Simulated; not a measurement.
# What r²SCAN and CCSD(T) cost for C7H10O

C7H10O (SMILES C#CCC(C)C(C)=O) has 18 atoms, and is taken here as neutral and with spin multiplicity 1. A run at the CCSD(T)/def2-SVP level (162 basis functions) took 3.1 min, on 2 threads of an Intel Xeon at 2.5 GHz (Skylake/Cascade Lake). Every run below took under five minutes.

Neighbour distances: C–O 1.21 Å, C–C 1.21 to 1.54 Å, C–H 1.07 to 1.10 Å. Single points, computed with an electronic-structure code. Each run used 2 threads of an Intel Xeon at 2.5 GHz (Skylake/Cascade Lake).
- PBE0 (def2-SVPD, 243 functions; also forces): 33 s; energy −347.27248 hartree, HOMO–LUMO gap 6.63 eV, dipole 2.74 D
- MP2 (def2-TZVPP, 388 functions; 8 frozen orbitals): 74 s; energy −347.21012 hartree, correlation energy −1.37815 hartree
- CCSD(T) (def2-SVP, 162 functions; 8 frozen orbitals): 3.1 min; energy −346.68389 hartree, correlation energy −1.24045 hartree

No ratio to PBE0/def2-SVPD is drawn for MP2/def2-TZVPP or CCSD(T)/def2-SVP, since the runs differ in settings.

Another geometry was used too. Neighbour distances: C–O 1.20 Å, C–C 1.20 to 1.54 Å, C–H 1.05 to 1.09 Å. Single point, run with an electronic-structure code. Settings: def2-SVP (162 functions); no search from other starts. r²SCAN-D4 took 8.8 s on 2 threads of an Intel Xeon at 2.5 GHz (Skylake/Cascade Lake). Result: energy −347.45500 hartree, HOMO–LUMO gap 4.58 eV.

The CCSD(T)/def2-SVP run was launched with `dft run input.yaml --threads 2 --pin off --max-ram 5220MiB --events-out events.jsonl --progress --plain --runs-dir runs`.

Each time is the wall time of a single run on a host shared with other jobs, which makes it rough. The times of the program are those of a development build of December 2026. Unless noted, its times include a search for a lower state from other starts. The results hold for the settings shown, and need not be converged.
